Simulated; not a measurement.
C3H3Si: results and run times by method

C3H3Si (SMILES C=[C]C=[Si]) has 7 atoms, and is taken here as neutral and with spin multiplicity 2. A run at the r²SCAN-D4/def2-SVP level (75 basis functions) finished in 7.5 s, on 2 threads of an Intel Xeon at 2.5 GHz (Skylake/Cascade Lake). Every run below took under ten seconds.

Neighbour distances: Si–C 1.89 Å, C–C 1.30 to 1.31 Å, C–H 1.08 to 1.09 Å. Single points, run with an electronic-structure code. Settings: unrestricted. Each run used 2 threads of an Intel Xeon at 2.5 GHz (Skylake/Cascade Lake).

Method     Basis                    Energy (hartree)  Wall time  Notes
r²SCAN-D4  def2-SVP (75 functions)  −405.19194        7.5 s      no search from other starts
HF         STO-3G (27 functions)    −399.38809        1.9 s

No cost ratio is given, since the runs differ in settings. ⟨S²⟩ of the unrestricted determinant reaches 1.26, against 0.75 for a pure spin state.

The r²SCAN-D4/def2-SVP run was launched with:
    dft run input.yaml --threads 2 --pin off --max-ram 4350MiB --events-out events.jsonl --progress --plain --runs-dir runs

Each time is the wall time of a single run on a shared host, where other jobs can slow it. The program was a development build of December 2026, and later builds may differ in speed. Unless noted, its times include a search for a lower state from other starts. The results hold for the settings shown, and need not be converged.
